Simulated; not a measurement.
How long does HSE06 take for Si24PO46?

The system is a supercell of composition Si24PO46 with a charge of −1 per cell. A run at the HSE06 level (71 atoms, 1×1×1 shifted k mesh) needed 3.9 min, on 7 threads of an Arm Neoverse V2. Every run below took under five minutes.

Starting cell: 71 atoms, edges of 9.902, 9.902 and 10.886 Å, angles of 90°, 90° and 120°, 13.02 Å³ per atom. Relaxation of the atoms, computed with an electronic-structure code. Further output: populations. Settings: plane waves to 420 eV with PAW; a 1×1×1 shifted k mesh; no spin polarisation; symmetry off. PBEsol took 99 s on 7 threads of an Arm Neoverse V2. Result: gap 3.28 eV.

Cell: 71 atoms, edges of 9.902, 9.902 and 10.886 Å, angles of 90°, 90° and 120°, 13.02 Å³ per atom. Its atoms' positions may differ from those above. Single point with forces, populations and analysis of states, run with an electronic-structure code. Settings: plane waves to 420 eV with PAW; a 1×1×1 shifted k mesh; no spin polarisation; symmetry off. HSE06 took 3.9 min on 7 threads of an Arm Neoverse V2. Result: gap 4.47 eV, largest force 0.429 eV/Å.

The HSE06 run was launched with:
    dft run in.yaml --threads 7 --pin off --max-ram 26600MiB --runs-dir r --events-out ev --progress --plain

Times are wall-clock times, each measured once on a shared host, where other jobs can slow it. The times of the program are those of a development build of December 2026. Gaps lie between the cell's highest filled and lowest empty level on the k mesh. The 1×1×1 mesh is coarse, and a denser one would cost more. Results belong to these settings; their convergence is not shown here.
